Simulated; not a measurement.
# C2H7BOSi at 3 levels of theory: results, times and hardware

C2H7BOSi (SMILES BC1([SiH3])CO1) has 12 atoms, and is taken here as neutral and with spin multiplicity 1. A run at the CCSD(T)/def2-SVP level (109 basis functions) needed 9.3 s, on 2 threads of an Intel Xeon Platinum 8488C (Sapphire Rapids). Every run below took under ten seconds.

Neighbour distances include: Si–C 1.90 Å, C–O 1.39 to 1.47 Å, C–C 1.51 Å, B–C 1.54 Å. Single points, run with an electronic-structure code. Each one ran with 2 threads of an Intel Xeon Platinum 8488C (Sapphire Rapids).
- MP2 (def2-TZVPP, 264 functions; 9 frozen orbitals): 7.2 s; energy −469.08398 hartree, correlation energy −0.79301 hartree
- CCSD(T) (def2-SVP, 109 functions; 9 frozen orbitals): 9.3 s; energy −468.69819 hartree, correlation energy −0.71748 hartree

No ratio is drawn from the two times, since the runs differ in settings.

Another geometry was used too. Neighbour distances include: Si–C 1.92 Å, C–O 1.39 to 1.43 Å, C–C 1.47 Å, B–C 1.54 Å. Single point, computed with an electronic-structure code. Settings: def2-SVP (109 functions); no search from other starts. r²SCAN-D4 took 1.6 s on 2 threads of an Intel Xeon Platinum 8488C (Sapphire Rapids). Result: energy −469.53840 hartree, HOMO–LUMO gap 3.75 eV.

The CCSD(T)/def2-SVP run was launched with `dft run input.yaml --threads 2 --pin off --max-ram 5220MiB --events-out events.jsonl --progress --plain --runs-dir runs`.

Times are wall-clock times, each measured once on a host shared with other jobs, which makes it rough. The times of the program are those of a development build of December 2026. Unless noted, its times include a search for a lower state from other starts. The results hold for the settings shown, and need not be converged.
